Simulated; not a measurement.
# C4H9FGeS: results and run times by method

C4H9FGeS (SMILES [CH3][GeH2][C]1(F)CCS1) has 16 atoms, and is taken here as neutral and with spin multiplicity 1. A run at the CCSD(T)/def2-SVP level (165 basis functions) needed 77 s, on 4 threads of an Arm Neoverse V1.

Neighbour distances include: Ge–C 1.96 to 2.00 Å, C–S 1.85 to 1.87 Å, C–F 1.39 Å, C–C 1.54 Å. Single points, run with an electronic-structure code. Each one ran with 4 threads of an Arm Neoverse V1.

| Method | Basis | Energy (hartree) | Correlation energy (hartree) | Wall time | Notes |
| --- | --- | --- | --- | --- | --- |
| MP2 | def2-TZVPP (371 functions) | −2730.49338 | −1.36946 | 16 s | 19 frozen orbitals |
| CCSD(T) | def2-SVP (165 functions) | −2729.63105 | −1.20886 | 77 s | 19 frozen orbitals |

No cost ratio is given, since the runs differ in settings.

Another geometry was used too. Neighbour distances include: Ge–C 1.97 to 2.00 Å, C–S 1.83 to 1.84 Å, C–F 1.38 Å, C–C 1.52 to 1.53 Å. Single point, run with an electronic-structure code. Settings: def2-SVP (165 functions); no search from other starts. r²SCAN-D4 took 3.3 s on 4 threads of an Arm Neoverse V1. Result: energy −2732.10252 hartree.

The CCSD(T)/def2-SVP run was launched with `dft run input.yaml --threads 4 --pin off --max-ram 7830MiB --events-out events.jsonl --progress --plain --runs-dir runs`.

Times are wall-clock times, each measured once on a host shared with other jobs, which makes it rough. The program was a development build of December 2026, and later builds may differ in speed. Unless noted, its times include a search for a lower state from other starts. The results hold for the settings shown, and need not be converged.
